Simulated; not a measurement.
# How long does r²SCAN take for C4H7FO3?

C4H7FO3 (SMILES FCOC1COCO1) has 15 atoms, and is taken here as neutral and with spin multiplicity 1. A run at the r²SCAN-D4/def2-SVP level (147 basis functions) needed 1.8 s, on 4 threads of an Arm Neoverse V1. Every run below took under ten seconds.

Neighbour distances: C–F 1.37 Å, C–O 1.37 to 1.41 Å, C–C 1.54 Å, C–H 1.09 to 1.11 Å. Single points, computed with an electronic-structure code. Each one ran with 4 threads of an Arm Neoverse V1.

| Method | Basis | Energy (hartree) | Wall time | Notes |
| --- | --- | --- | --- | --- |
| r²SCAN-D4 | def2-SVP (147 functions) | −481.51268 | 1.8 s | no search from other starts |
| HF | STO-3G (47 functions) | −473.28513 | 0.20 s |  |

No ratio is drawn from the two times, since the runs differ in settings.

The r²SCAN-D4/def2-SVP run was launched with `dft run input.yaml --threads 4 --pin off --max-ram 7830MiB --events-out events.jsonl --progress --plain --runs-dir runs`.

Times are wall-clock times, each measured once on a host shared with other jobs, which makes it rough. The times of the program are those of a development build of December 2026. Unless noted, its times include a search for a lower state from other starts. The results hold for the settings shown, and need not be converged.
